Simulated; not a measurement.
# What PBE and MP2 cost for Al4P

Al4P has 5 atoms, and is taken here with a charge of +1 and with spin multiplicity 3, which need not be its ground state. A run at the MP2/def2-TZVP level (185 basis functions) needed 4.6 s, on 4 threads of an Arm Neoverse V1, building on an earlier run. Every run below took under a minute.

Neighbour distances: Al–P 2.32 to 2.56 Å, Al–Al 2.55 to 2.68 Å. Single points, computed with an electronic-structure code. Settings: unrestricted; no search from other starts. Hardware for each run: 4 threads of an Arm Neoverse V1.

| Method | Basis | Energy (hartree) | Correlation energy (hartree) | Wall time | Notes |
| --- | --- | --- | --- | --- | --- |
| PBE-D4 | def2-TZVP (185 functions) | −1310.18356 | – | 3.6 s | started from an earlier run |
| revPBE-D4 | def2-TZVP (185 functions) | −1310.61338 | – | 3.7 s | started from an earlier run |
| r²SCAN-D4 | def2-TZVP (185 functions) | −1310.72135 | – | 10 s | started from an earlier run |
| HF | 6-31G (65 functions) | −1308.02747 | – | 0.91 s |  |
| B3LYP-D4 | 6-31G (65 functions) | −1310.78414 | – | 1.7 s |  |
| PBE0-D4 | def2-TZVP (185 functions) | −1310.28318 | – | 6.0 s | started from an earlier run |
| MP2 | def2-TZVP (185 functions) | −1308.56646 | −0.37169 | 4.6 s | 25 frozen orbitals; started from an earlier run |

No ratio to PBE-D4/def2-TZVP is drawn for the higher levels, because of different settings or a start from an earlier run.

The MP2/def2-TZVP run was launched with `dft run in.yaml --threads 4 --pin off --events-out ev --progress --plain --max-ram 4787MiB`.

Each time is the wall time of a single run on a host shared with other jobs, which makes it rough. The program was a development build of December 2026, and later builds may differ in speed. Results belong to these settings; their convergence is not shown here.
